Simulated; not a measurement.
# TlAlF4: results and run times by method

The system is a crystal of composition TlAlF4. A run at the r²SCAN level (12 atoms, 8×8×8 k mesh) finished in 2.7 min, on 1 thread of an Arm Neoverse V2, building on an earlier run. Every run below took under five minutes.

Starting cell: 12 atoms, space group I4/mcm, edges of 7.364 Å, angles of 139.1°, 139.1° and 59.2°, 14.11 Å³ per atom. Relaxation of cell and atoms, run with an electronic-structure code. Settings: plane waves to 420 eV with PAW; a 6×6×6 k mesh; no spin polarisation. PBE took 3.6 min on 1 thread of an Intel Xeon at 2.5 GHz (Skylake/Cascade Lake). Result: relaxed volume 14.71 Å³/atom, gap 4.26 eV.

Another cell: 12 atoms, space group I4/mcm, edges of 7.471 Å, angles of 139.1°, 139.1° and 59.2°, 14.73 Å³ per atom. Single point with forces, stress, bands on a path, DOS, Bader charges, populations and fields on a grid, run with an electronic-structure code. Settings: plane waves to 500 eV with PAW; an 8×8×8 k mesh; no spin polarisation; started from an earlier run. r²SCAN took 2.7 min on 1 thread of an Arm Neoverse V2. Result: gap 4.74 eV, pressure −3.7 GPa, largest force 0.063 eV/Å.

The r²SCAN run was launched with `dft run input.yaml --threads 1 --pin off --max-ram 2560MiB --backend cpu --events-out ev --progress --plain --runs-dir out`.

Each time is the wall time of a single run on a shared host, where other jobs can slow it. The program was a development build of December 2026, and later builds may differ in speed. Gaps are read on the k mesh, which can miss the band edges. The results hold for the settings shown, and need not be converged.
